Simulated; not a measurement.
# How long does CCSD(T) take for SiHTeO?

SiHTeO has 4 atoms, and is taken here with a charge of +1 and with spin multiplicity 1. A run at the CCSD(T)/def2-TZVPP level (137 basis functions) took 35 s, on 2 threads of an Intel Xeon at 2.5 GHz. Every run below took under a minute.

Neighbour distances: Si–Te 2.45 Å, Te–O 2.15 Å, Si–O 1.79 Å, O–H 0.97 Å. Single points, computed with an electronic-structure code. Settings: def2-TZVPP (137 functions); core potential. Each one ran with 2 threads of an Intel Xeon at 2.5 GHz.

| Method | Energy (hartree) | Correlation energy (hartree) | HOMO–LUMO gap (eV) | Wall time | Notes |
| --- | --- | --- | --- | --- | --- |
| PBE-D4 | −632.87457 | – | – | 3.4 s |  |
| r²SCAN-D4 | −633.13187 | – | – | 5.5 s |  |
| B3LYP-D4 | −633.20828 | – | – | 3.4 s |  |
| PBE0-D4 | −632.90446 | – | 3.57 | 3.4 s |  |
| ωB97M-V | −633.03304 | – | – | 10 s |  |
| CCSD(T) | −631.93865 | −0.79258 | – | 35 s | 10 frozen orbitals |

On like hardware and at like settings, r²SCAN-D4 took about 1.6 times as long as PBE-D4, ωB97M-V about 2.9 times and CCSD(T) about 10 times.

The CCSD(T) run was launched with `dft run in.yaml --threads 2 --pin off --events-out ev --progress --plain --max-ram 4352MiB`.

Each time is the wall time of a single run on a host shared with other jobs, which makes it rough. The program was a development build of December 2026, and later builds may differ in speed. Unless noted, its times include a search for a lower state from other starts. The results hold for the settings shown, and need not be converged.
